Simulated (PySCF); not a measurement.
# What M06-2X and ωB97X cost for C4H11BO

C4H11BO (SMILES C[BH2-][O+]=C(C)C) has 17 atoms, and is taken here as neutral and with spin multiplicity 1. A run at the ωB97X-D3(BJ)/ma-def2-TZVP level (276 basis functions) took 20 s in PySCF, on 1 thread of an Intel Xeon Platinum 8488C (Sapphire Rapids). Every run below took under a minute.

Neighbour distances include: C–O 1.23 Å, B–O 1.62 Å, C–C 1.49 Å, B–C 1.61 Å. Single points, run with PySCF 2.14.0 (with in-house routines). Settings: density fitting. Hardware for each run: 1 thread of an Intel Xeon Platinum 8488C (Sapphire Rapids).

| Method | Basis | Energy (hartree) | HOMO–LUMO gap (eV) | Dipole (D) | Wall time | Notes |
| --- | --- | --- | --- | --- | --- | --- |
| M06-2X | ma-def2-SVP (163 functions) | −258.79045 | 7.57 | 6.40 | 16 s |  |
| ωB97X-D3(BJ) | ma-def2-TZVP (276 functions) | −259.35575 | 10.90 | 7.91 | 20 s | continuum solvent, dichloromethane |

No cost ratio is given, since the runs differ in settings.

Each time is the wall time of a single run on a shared host, where other jobs can slow it. The results hold for the settings shown, and need not be converged.
